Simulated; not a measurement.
# Timings for C5H6Cl2Si: r²SCAN, CCSD(T) and more

C5H6Cl2Si (SMILES Cl[SiH2]C1=CC(Cl)=CC1) has 14 atoms, and is taken here as neutral and with spin multiplicity 1. A run at the CCSD(T)/def2-SVP level (154 basis functions) finished in 36 s, on 4 threads of an Arm Neoverse V2.

Neighbour distances include: Si–Cl 2.09 Å, C–Cl 1.73 Å, Si–C 1.86 Å, C–C 1.35 to 1.52 Å. Single points, computed with an electronic-structure code. Each one ran with 4 threads of an Arm Neoverse V2.

| Method | Basis | Energy (hartree) | Correlation energy (hartree) | Wall time | Notes |
| --- | --- | --- | --- | --- | --- |
| MP2 | def2-TZVPP (365 functions) | −1402.18398 | −1.29059 | 15 s | 20 frozen orbitals |
| CCSD(T) | def2-SVP (154 functions) | −1401.38780 | −1.12608 | 36 s | 20 frozen orbitals |

No cost ratio is given, since the runs differ in settings.

Another geometry was used too. Neighbour distances include: Si–Cl 2.02 Å, C–Cl 1.72 Å, Si–C 1.87 Å, C–C 1.34 to 1.50 Å. Single point, run with an electronic-structure code. Settings: def2-SVP (154 functions); no search from other starts. r²SCAN-D4 took 2.5 s on 4 threads of an Arm Neoverse V2. Result: energy −1403.33626 hartree.

The CCSD(T)/def2-SVP run was launched with `dft run input.yaml --threads 4 --pin off --max-ram 7830MiB --events-out events.jsonl --progress --plain --runs-dir runs`.

Each time is the wall time of a single run on a shared host, where other jobs can slow it. The times of the program are those of a development build of December 2026. Unless noted, its times include a search for a lower state from other starts. The results hold for the settings shown, and need not be converged.
